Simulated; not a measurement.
# C3H9InO2 at 2 levels of theory: results, times and hardware

C3H9InO2 (SMILES CC(C)[O][InH][OH]) has 15 atoms, and is taken here as neutral and with spin multiplicity 1. A run at the r²SCAN-D4/def2-SVP level (141 basis functions) took 4.2 s, on 2 threads of an Arm Neoverse V2.

Neighbour distances include: In–O 1.95 to 1.96 Å, C–O 1.41 Å, C–C 1.53 Å, In–H 1.69 Å. Single points, run with an electronic-structure code. Hardware for each run: 2 threads of an Arm Neoverse V2.
- r²SCAN-D4 (def2-SVP, 141 functions; no search from other starts; core potential): 4.2 s; energy −460.03629 hartree, HOMO–LUMO gap 4.65 eV
- HF (STO-3G, 61 functions): 0.72 s; energy −5948.05043 hartree

No cost ratio is given, since the runs differ in settings.

The r²SCAN-D4/def2-SVP run was launched with `dft run input.yaml --threads 2 --pin off --max-ram 6090MiB --events-out events.jsonl --progress --plain --runs-dir runs`.

Each time is the wall time of a single run on a shared host, where other jobs can slow it. The times of the program are those of a development build of December 2026. Unless noted, its times include a search for a lower state from other starts. Results belong to these settings; their convergence is not shown here.
